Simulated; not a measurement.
# CGaO: results and run times by method

CGaO has 3 atoms, and is taken here as neutral and with spin multiplicity 2. A run at the CCSDT(Q)/cc-pVTZ level (103 basis functions) finished in 77 s, on one NVIDIA H100 GPU and 2 threads of an AMD EPYC 7R13 (Zen 3). Every run below took under five minutes.

Neighbour distances: Ga–O 1.65 Å, Ga–C 1.96 Å. Single points, run with an electronic-structure code.

| Method | Basis | Energy (hartree) | Correlation energy (hartree) | Wall time | Hardware | Notes |
| --- | --- | --- | --- | --- | --- | --- |
| PBE | cc-pVTZ (103 functions) | −2037.61410 | – | 6.0 s | 1 × NVIDIA H100 + 2 threads, AMD EPYC 7R13 (Zen 3) | unrestricted |
| revPBE | cc-pVTZ (103 functions) | −2037.86223 | – | 4.6 s | 1 × NVIDIA H100 + 2 threads, AMD EPYC 7R13 (Zen 3) | unrestricted |
| r²SCAN | cc-pVTZ (103 functions) | −2037.95908 | – | 7.5 s | 1 × NVIDIA H100 + 2 threads, AMD EPYC 7R13 (Zen 3) | unrestricted |
| HF | cc-pVTZ (103 functions) | −2035.84575 | – | 30 s | 1 thread, AMD EPYC 7R13 (Zen 3) | unrestricted |
| B3LYP | cc-pVTZ (103 functions) | −2038.07161 | – | 4.8 s | 1 × NVIDIA H100 + 2 threads, AMD EPYC 7R13 (Zen 3) | unrestricted |
| PBE0 | cc-pVTZ (103 functions) | −2037.63529 | – | 3.1 s | 1 × NVIDIA H100 + 2 threads, AMD EPYC 7R13 (Zen 3) | unrestricted |
| ωB97M-V | cc-pVTZ (103 functions) | −2037.87730 | – | 11 s | 1 × NVIDIA H100 + 2 threads, AMD EPYC 7R13 (Zen 3) | unrestricted |
| B2PLYP | cc-pVTZ (103 functions) | −2037.53251 | – | 4.2 s | 1 × NVIDIA H100 + 2 threads, AMD EPYC 7R13 (Zen 3) | 16 frozen orbitals; unrestricted |
| MP2 | 6-31G (47 functions) | −2035.74272 | −0.33956 | 8.5 s | 1 thread, Arm Neoverse V2 | 11 frozen orbitals; unrestricted |
| RPA@PBE | cc-pVTZ (103 functions) | −2036.45782 | −0.70456 | 5.5 s | 1 × NVIDIA H100 + 2 threads, AMD EPYC 7R13 (Zen 3) | 16 frozen orbitals; unrestricted |
| CCSD(T) | cc-pVTZ (103 functions) | −2036.27542 | −0.43505 | 16 s | 1 × NVIDIA H100 + 2 threads, AMD EPYC 7R13 (Zen 3) | 16 frozen orbitals; unrestricted |
| CCSDT(Q) | cc-pVTZ (103 functions) | −2036.27883 | −0.45905 | 77 s | 1 × NVIDIA H100 + 2 threads, AMD EPYC 7R13 (Zen 3) | 16 frozen orbitals; restricted open-shell |
| full CI | STO-3G (28 functions) | −2012.16078 | – | 15 s | 1 thread, Arm Neoverse V2 | 16 frozen orbitals; restricted open-shell; also forces |

No ratio to PBE/cc-pVTZ is drawn for the higher levels, because of different hardware or settings or searches for a lower state. Some correlated runs don't start from the lowest Hartree–Fock determinant. ⟨S²⟩ of the unrestricted determinant reaches 1.88, against 0.75 for a pure spin state. The T1 diagnostic reaches 0.063, so coupled cluster is less dependable here than usual.

The CCSDT(Q)/cc-pVTZ run was launched with `dft run in.yaml --threads 2 --pin off --events-out ev --progress --plain --max-ram 16896MiB --backend cuda --devices 0, --max-vram 18GiB`.

Times are wall-clock times, each measured once on a shared host, where other jobs can slow it. Other jobs may have used the GPU too. The program was a development build of December 2026, and later builds may differ in speed. Unless noted, its times include a search for a lower state from other starts. The results hold for the settings shown, and need not be converged.
